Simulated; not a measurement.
# How long does CCSD(T) take for CH4ClFMoO2S?

CH4ClFMoO2S has 11 atoms, and is taken here with a charge of +1 and with spin multiplicity 2. A run at the CCSD(T)/def2-TZVPP level (320 basis functions) took 2.9 min, on one NVIDIA H100 GPU and 2 threads of an AMD EPYC 7R13 (Zen 3). Every run below took under five minutes.

Neighbour distances include: Mo–Cl 2.29 Å, Mo–S 2.08 Å, Mo–F 1.87 Å, Mo–O 1.83 to 1.90 Å. Single points, computed with an electronic-structure code. Settings: unrestricted; core potential. Hardware for each run: one NVIDIA H100 GPU and 2 threads of an AMD EPYC 7R13 (Zen 3).

| Method | Basis | Energy (hartree) | Correlation energy (hartree) | Wall time | Notes |
| --- | --- | --- | --- | --- | --- |
| PBE-D4 | def2-TZVPP (320 functions) | −1216.81103 | – | 18 s |  |
| r²SCAN-D4 | def2-TZVPP (320 functions) | −1217.26840 | – | 22 s |  |
| B3LYP-D4 | def2-TZVPP (320 functions) | −1217.46516 | – | 16 s |  |
| PBE0-D4 | def2-TZVPP (320 functions) | −1216.78619 | – | 8.0 s |  |
| ωB97M-V | def2-TZVPP (320 functions) | −1217.13668 | – | 12 s |  |
| B2PLYP | def2-TZVPP (320 functions) | −1216.86917 | – | 17 s | 14 frozen orbitals |
| MP2 | def2-QZVPP (569 functions) | −1215.82069 | −1.94283 | 53 s | 14 frozen orbitals |
| CCSD(T) | def2-TZVPP (320 functions) | −1215.75123 | −1.91770 | 2.9 min | 14 frozen orbitals |

No ratio to PBE-D4/def2-TZVPP is drawn for the higher levels, because of different settings or searches for a lower state. ⟨S²⟩ of the unrestricted determinant reaches 1.28, against 0.75 for a pure spin state. The T1 diagnostic reaches 0.048, so coupled cluster is less dependable here than usual.

The CCSD(T)/def2-TZVPP run was launched with `dft run in.yaml --threads 2 --pin off --events-out ev --progress --plain --max-ram 20480MiB --backend cuda --devices 0, --max-vram 18GiB`.

Each time is the wall time of a single run on a host shared with other jobs, which makes it rough. Other jobs may have used the GPU too. The times of the program are those of a development build of December 2026. Unless noted, its times include a search for a lower state from other starts. Results belong to these settings; their convergence is not shown here.
